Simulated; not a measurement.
# The cost of calculations on C3H6FNa

C3H6FNa has 11 atoms, and is taken here as neutral and with spin multiplicity 1. A run at the CCSD(T)/def2-SVP level (101 basis functions) finished in 9.0 s, on 2 threads of an Arm Neoverse V2. Every run below took under ten seconds.

Neighbour distances: Na–F 1.93 Å, Na–C 2.79 to 2.80 Å, C–C 1.34 to 1.49 Å, C–H 1.09 to 1.12 Å. Single points, computed with an electronic-structure code. Each one ran with 2 threads of an Arm Neoverse V2.
- PBE0 (def2-TZVPD, 240 functions; also forces): 6.6 s; energy −379.83510 hartree, HOMO–LUMO gap 5.82 eV, dipole 6.36 D
- MP2 (def2-TZVPP, 240 functions; 5 frozen orbitals): 3.9 s; energy −379.45005 hartree, correlation energy −0.95306 hartree
- CCSD(T) (def2-SVP, 101 functions; 5 frozen orbitals): 9.0 s; energy −378.86790 hartree, correlation energy −0.68559 hartree

No ratio to PBE0/def2-TZVPD is drawn for MP2/def2-TZVPP or CCSD(T)/def2-SVP, since the runs differ in settings.

The CCSD(T)/def2-SVP run was launched with `dft run input.yaml --threads 2 --pin off --max-ram 4350MiB --events-out events.jsonl --progress --plain --runs-dir runs`.

Each time is the wall time of a single run on a shared host, where other jobs can slow it. The program was a development build of December 2026, and later builds may differ in speed. Unless noted, its times include a search for a lower state from other starts. Results belong to these settings; their convergence is not shown here.
